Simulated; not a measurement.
LaCu4: results and run times by method

LaCu4 has 5 atoms, and is taken here with a charge of −1 and with spin multiplicity 1. A run at the PBE0-D4/def2-TZVPD level (235 basis functions) needed 15 s, on 4 threads of an Arm Neoverse V1. Every run below took under a minute.

Neighbour distances: La–Cu 2.77 to 2.78 Å, Cu–Cu 2.35 to 2.50 Å. Single points, run with an electronic-structure code. Settings: def2-TZVPD (235 functions); no search from other starts; core potential. Each run used 4 threads of an Arm Neoverse V1.

Method     Energy (hartree)  HOMO–LUMO gap (eV)  Wall time  Notes
PBE-D4     −6592.89163       0.54                8.0 s      started from an earlier run
r²SCAN-D4  −6593.77482       0.66                20 s       started from an earlier run
PBE0-D4    −6592.80108       1.57                15 s

No ratio to PBE-D4 is drawn for r²SCAN-D4 or PBE0-D4, because of different settings or a start from an earlier run. The highest filled level lies above zero in at least one run, where the extra charge is then held only by the finite basis.

The PBE0-D4 run was launched with:
    dft run in.yaml --threads 4 --pin off --events-out ev --progress --plain --max-ram 4787MiB

Each time is the wall time of a single run on a shared host, where other jobs can slow it. The times of the program are those of a development build of December 2026. The results hold for the settings shown, and need not be converged.
